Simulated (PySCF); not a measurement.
# C5H9N: results and run times by method

C5H9N (SMILES [H]N=C(C)C(=C)C) has 15 atoms, and is taken here as neutral and with spin multiplicity 1. A TDDFT calculation at the PBE0/def2-SVPD level (192 basis functions) finished in 24 s in PySCF, on 1 thread of an Arm Neoverse V1. Every run below took under a minute.

Neighbour distances: C–N 1.26 Å, C–C 1.33 to 1.50 Å, N–H 1.02 Å, C–H 1.08 to 1.09 Å. TDDFT calculations with polarisability, computed with PySCF 2.14.0 (with in-house routines). Settings: def2-SVPD (192 functions); density fitting. Hardware for each run: 1 thread of an Arm Neoverse V1.

| Method | Lowest singlet excitation (eV) | HOMO–LUMO gap (eV) | Wall time | Notes |
| --- | --- | --- | --- | --- |
| PBE | 4.12 | 3.79 | 26 s | 1 singlet and 5 triplets; Tamm–Dancoff |
| PBE0 | 4.64 | 6.25 | 24 s | 6 singlets and 2 triplets |

No cost ratio is given, since the runs differ in settings.

Times are wall-clock times, each measured once on a shared host, where other jobs can slow it. Results belong to these settings; their convergence is not shown here.
